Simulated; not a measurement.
# Timings for ZrN3H6Cl: PBE0, CCSD(T) and more

ZrN3H6Cl has 11 atoms, and is taken here as neutral and with spin multiplicity 3, which need not be its ground state. A run at the CCSD(T)/def2-SVP level (121 basis functions) finished in 3.5 min, on 2 threads of an Arm Neoverse V1. Every run below took under five minutes.

Neighbour distances: Zr–Cl 2.41 Å, Zr–N 2.03 to 2.18 Å, N–H 1.02 Å. Single points, run with an electronic-structure code. Settings: unrestricted; core potential. Each run used 2 threads of an Arm Neoverse V1.

| Method | Basis | Energy (hartree) | Correlation energy (hartree) | Wall time | Notes |
| --- | --- | --- | --- | --- | --- |
| MP2 | def2-TZVPP (275 functions) | −674.22023 | −1.15781 | 72 s | 8 frozen orbitals |
| CCSD(T) | def2-SVP (121 functions) | −673.63895 | −0.94888 | 3.5 min | 8 frozen orbitals |

No ratio is drawn from the two times, since the runs differ in settings.

Another geometry was used too. Neighbour distances: Zr–Cl 2.40 Å, Zr–N 2.02 Å, N–H 1.02 Å. Single point, run with an electronic-structure code. Settings: def2-TZVPD (251 functions); unrestricted; core potential. PBE0 took 2.9 min on 2 threads of an Arm Neoverse V1. Result: energy −674.87378 hartree.

The CCSD(T)/def2-SVP run was launched with `dft run input.yaml --threads 2 --pin off --max-ram 5220MiB --events-out events.jsonl --progress --plain --runs-dir runs`.

Times are wall-clock times, each measured once on a host shared with other jobs, which makes it rough. The times of the program are those of a development build of December 2026. Unless noted, its times include a search for a lower state from other starts. The results hold for the settings shown, and need not be converged.
